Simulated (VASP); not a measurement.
# Timings for Rh6: PBE and r²SCAN

The system is a supercell of composition Rh6. A run at the r²SCAN level (6 atoms, 20×20×6 k mesh) finished in 95 min in VASP, with 2 MPI ranks on an AMD EPYC 7R43 (Zen 3).

Cell: 6 atoms, edges of 2.690, 2.690 and 13.185 Å, angles of 90°, 90° and 120°, 13.77 Å³ per atom. Single point with forces and stress, computed with VASP 6.6.1. Settings: plane waves to 520 eV with PAW (Rh_pv); a 20×20×6 k mesh; no spin polarisation. r²SCAN took 95 min with 2 MPI ranks on an AMD EPYC 7R43 (Zen 3). Result: no gap, pressure 0.0 GPa.

Another structure of this composition: 6 atoms, edges of 2.708, 2.708 and 13.271 Å, angles of 90°, 90° and 120°, 14.04 Å³ per atom. Single point with forces and stress, computed with VASP 6.6.1. Settings: plane waves to 520 eV with PAW (Rh_pv); a 20×20×6 k mesh; no spin polarisation. PBE took 5.6 min with 2 MPI ranks on an Intel Xeon Platinum 8488C (Sapphire Rapids). Result: no gap, pressure 0.0 GPa.

The r²SCAN run was launched with `mpirun -np 2 vasp_std > vasp.out`.

Each time is the wall time of a single run on a host shared with other jobs, which makes it rough. The results hold for the settings shown, and need not be converged.
